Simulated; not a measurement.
# The cost of calculations on C6H9BS

C6H9BS (SMILES BC1CC=CC=C1S) has 17 atoms, and is taken here as neutral and with spin multiplicity 1. A run at the CCSD(T)/def2-SVP level (161 basis functions) took 1.7 min, on 2 threads of an Arm Neoverse V2. Every run below took under five minutes.

Neighbour distances include: C–S 1.77 Å, C–C 1.36 to 1.57 Å, B–C 1.56 Å, S–H 1.37 Å. Single points, run with an electronic-structure code. Hardware for each run: 2 threads of an Arm Neoverse V2.

| Method | Basis | Energy (hartree) | Correlation energy (hartree) | Wall time | Notes |
| --- | --- | --- | --- | --- | --- |
| MP2 | def2-TZVPP (385 functions) | −655.95100 | −1.25167 | 31 s | 12 frozen orbitals |
| CCSD(T) | def2-SVP (161 functions) | −655.42524 | −1.14069 | 1.7 min | 12 frozen orbitals |

No ratio is drawn from the two times, since the runs differ in settings.

Another geometry was used too. Neighbour distances include: C–S 1.77 Å, C–C 1.33 to 1.55 Å, B–C 1.58 Å, S–H 1.33 Å. Single point, run with an electronic-structure code. Settings: def2-SVP (161 functions); no search from other starts. r²SCAN-D4 took 5.4 s on 2 threads of an Arm Neoverse V2. Result: energy −656.53236 hartree, HOMO–LUMO gap 2.47 eV.

The CCSD(T)/def2-SVP run was launched with `dft run input.yaml --threads 2 --pin off --max-ram 5220MiB --events-out events.jsonl --progress --plain --runs-dir runs`.

Each time is the wall time of a single run on a host shared with other jobs, which makes it rough. The program was a development build of December 2026, and later builds may differ in speed. Unless noted, its times include a search for a lower state from other starts. The results hold for the settings shown, and need not be converged.
